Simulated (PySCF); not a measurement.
# What RPA@PBE and G₀W₀@PBE0 cost for ZnH2O2

The system is ZnH2O2 in a periodic box. A run at the G₀W₀@PBE0 level (5 atoms, 1×1×1 k mesh) needed 13 s in PySCF, on 2 threads of an Arm Neoverse V1, building on an earlier run.

Cell: 5 atoms, edges of 12.000, 10.000 and 13.000 Å, angles of 90°. Single points, computed with PySCF 2.14.0. Settings: Gaussian basis def2-svp (all-electron); a 1×1×1 k mesh; no spin polarisation; integrals read from an earlier run. Each one ran with 2 threads of an Arm Neoverse V1.
- RPA@PBE (7 frozen bands; time includes a second solve with a finite-size correction): 18 s; correlation energy −5.517 eV/atom
- G₀W₀@PBE0 (7 frozen bands): 13 s; gap 11.42 eV

No cost ratio is given, because of a start from an earlier run. The 11.42 eV of G₀W₀@PBE0 is a quasiparticle gap; its starting point has 7.11 eV.

The G₀W₀@PBE0 run was launched with `OMP_NUM_THREADS=2 python -u run.py > log`.

Each time is the wall time of a single run on a shared host, where other jobs can slow it. Gaps lie between the cell's highest filled and lowest empty level on the k mesh. The results hold for the settings shown, and need not be converged.
